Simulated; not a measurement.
# How long does CCSD(T) take for C2H6N2O?

C2H6N2O (SMILES N=C(N)CO) has 11 atoms, and is taken here as neutral and with spin multiplicity 1. A run at the CCSD(T)/def2-TZVPP level (239 basis functions) took 1.9 min, on 4 threads of an Arm Neoverse V2.

Neighbour distances include: C–O 1.41 Å, C–N 1.27 to 1.36 Å, C–C 1.52 Å, O–H 0.96 Å. Single points, run with an electronic-structure code. Each one ran with 4 threads of an Arm Neoverse V2.

| Method | Basis | Energy (hartree) | Correlation energy (hartree) | HOMO–LUMO gap (eV) | Dipole (D) | Wall time | Notes |
| --- | --- | --- | --- | --- | --- | --- | --- |
| LDA | def2-TZVPP (239 functions) | −262.49663 | – | 5.06 | – | 0.90 s |  |
| BLYP-D4 | def2-TZVPP (239 functions) | −264.58776 | – | 4.98 | – | 1.6 s |  |
| B97M-V | def2-TZVPP (239 functions) | −264.61146 | – | 5.66 | – | 6.5 s |  |
| r²SCAN-D4 | def2-TZVPP (239 functions) | −264.51040 | – | 5.70 | 2.22 | 3.5 s | also forces |
| BHLYP-D4 | def2-TZVPP (239 functions) | −264.50657 | – | 9.19 | – | 2.0 s |  |
| HSE06-D4 | def2-TZVPP (239 functions) | −264.34514 | – | 6.53 | – | 2.1 s |  |
| PBE0-D4 | def2-TZVPP (239 functions) | −264.35904 | – | 7.31 | – | 1.8 s |  |
| B2PLYP | def2-TZVPP (239 functions) | −264.44793 | – | – | – | 4.0 s | 5 frozen orbitals |
| MP2 | def2-QZVPP (465 functions) | −264.15740 | −1.05540 | – | – | 17 s | 5 frozen orbitals |
| RPA@PBE | def2-TZVPP (239 functions) | −264.58686 | −1.55100 | – | – | 4.1 s | 5 frozen orbitals |
| CCSD(T) | def2-TZVPP (239 functions) | −264.14172 | −1.05215 | – | – | 1.9 min | 5 frozen orbitals |

On like hardware and at like settings, B2PLYP/def2-TZVPP took about 2.5 times as long as BLYP-D4/def2-TZVPP, RPA@PBE/def2-TZVPP about 2.5 times and CCSD(T)/def2-TZVPP about 72 times. No ratio to BLYP-D4/def2-TZVPP is drawn for r²SCAN-D4/def2-TZVPP or MP2/def2-QZVPP, since the runs differ in settings.

The CCSD(T)/def2-TZVPP run was launched with `dft run in.yaml --threads 4 --pin off --events-out ev --progress --plain --max-ram 10444MiB`.

Each time is the wall time of a single run on a shared host, where other jobs can slow it. The program was a development build of December 2026, and later builds may differ in speed. Unless noted, its times include a search for a lower state from other starts. The results hold for the settings shown, and need not be converged.
